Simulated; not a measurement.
The cost of calculations on C3H12HfO7Si

C3H12HfO7Si has 24 atoms, and is taken here as neutral and with spin multiplicity 1. A run at the CCSD(T)/def2-TZVP level (444 basis functions) needed 51 s, on one NVIDIA H100 GPU and 4 threads of an AMD EPYC 7R13 (Zen 3). Every run below took under a minute.

Neighbour distances include: Hf–Si 2.98 Å, Hf–O 1.93 to 2.39 Å, Si–O 1.62 to 1.69 Å, C–O 1.40 to 1.41 Å. Single points, computed with an electronic-structure code. Settings: core potential. Each run used one NVIDIA H100 GPU and 4 threads of an AMD EPYC 7R13 (Zen 3).

Method     Basis                      Energy (hartree)  Dipole (D)  Wall time  Notes
LDA        def2-TZVPP                 −980.24642        0.88        13 s       also forces
PBE-D4     def2-TZVPP                 −985.54783        0.83        14 s       also forces
B97M-V     def2-TZVPP                 −986.16195        0.82        16 s       also forces
r²SCAN-D4  def2-TZVPP                 −986.06702        0.84        17 s       also forces
B3LYP-D4   def2-TZVPP                 −986.46449        0.86        13 s       also forces
PBE0-D4    def2-TZVPP                 −985.55471        0.85        12 s       also forces
ωB97M-V    def2-TZVPP                 −986.08346        0.87        19 s       also forces
PBE-QIDH   def2-TZVPP                 −985.30052        –           15 s
MP2        def2-TZVPP                 −984.45175        –           11 s
CCSD(T)    def2-TZVP (444 functions)  −984.50898        –           51 s

No ratio to PBE-D4/def2-TZVPP is drawn for the higher levels, because of different settings or a GPU on a shared host.

Times are wall-clock times, each measured once on a shared host, where other jobs can slow it. Other jobs may have used the GPU too. The times of the program are those of a development build of December 2026. Unless noted, its times include a search for a lower state from other starts. The results hold for the settings shown, and need not be converged.
